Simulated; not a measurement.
# The cost of calculations on AlNH5Se

AlNH5Se has 8 atoms, and is taken here with a charge of +1 and with spin multiplicity 1. A run at the r²SCAN-D4/def2-SVP level (89 basis functions) needed 1.4 s, on 2 threads of an Arm Neoverse V2. Every run below took under ten seconds.

Neighbour distances: Al–Se 2.51 Å, Al–N 1.69 Å, Se–H 1.45 Å, N–H 1.01 Å. No bond of normal length joins AlNH3Se, H and H, which come within 0.91 Å. Single points, run with an electronic-structure code. Hardware for each run: 2 threads of an Arm Neoverse V2.

| Method | Basis | Energy (hartree) | Wall time | Notes |
| --- | --- | --- | --- | --- |
| r²SCAN-D4 | def2-SVP (89 functions) | −2700.88662 | 1.4 s | no search from other starts |
| HF | STO-3G (37 functions) | −2668.85618 | 0.18 s |  |

No cost ratio is given, since the runs differ in settings.

The r²SCAN-D4/def2-SVP run was launched with `dft run input.yaml --threads 2 --pin off --max-ram 4350MiB --events-out events.jsonl --progress --plain --runs-dir runs`.

Times are wall-clock times, each measured once on a host shared with other jobs, which makes it rough. The times of the program are those of a development build of December 2026. Unless noted, its times include a search for a lower state from other starts. Results belong to these settings; their convergence is not shown here.
